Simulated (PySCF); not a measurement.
# Timings for C6H5FN2: PW91 and PBE0

C6H5FN2 (SMILES CC(C#N)=C(C#N)CF) has 14 atoms, and is taken here as neutral and with spin multiplicity 1. An NMR calculation at the PBE0/pcSseg-1 level (178 basis functions) took 37 s in PySCF, on 1 thread of an Arm Neoverse N1.

Neighbour distances: C–F 1.37 Å, C–N 1.15 Å, C–C 1.35 to 1.51 Å, C–H 1.09 to 1.10 Å. NMR calculations with field gradients, run with PySCF 2.14.0 (with in-house routines). Settings: density fitting.
- PW91 (STO-3G, 50 functions; also a triplet excitation and fields on a grid): 16 s on 1 thread of an Arm Neoverse V1; mean C shielding 151.5 ppm, mean H shielding 29.89 ppm, HOMO–LUMO gap 2.70 eV
- PBE0 (pcSseg-1, 178 functions): 37 s on 1 thread of an Arm Neoverse N1; mean C shielding 83.4 ppm, mean H shielding 27.98 ppm, HOMO–LUMO gap 5.68 eV

No cost ratio is given, since the runs differ in hardware and settings.

Times are wall-clock times, each measured once on a shared host, where other jobs can slow it. The results hold for the settings shown, and need not be converged.
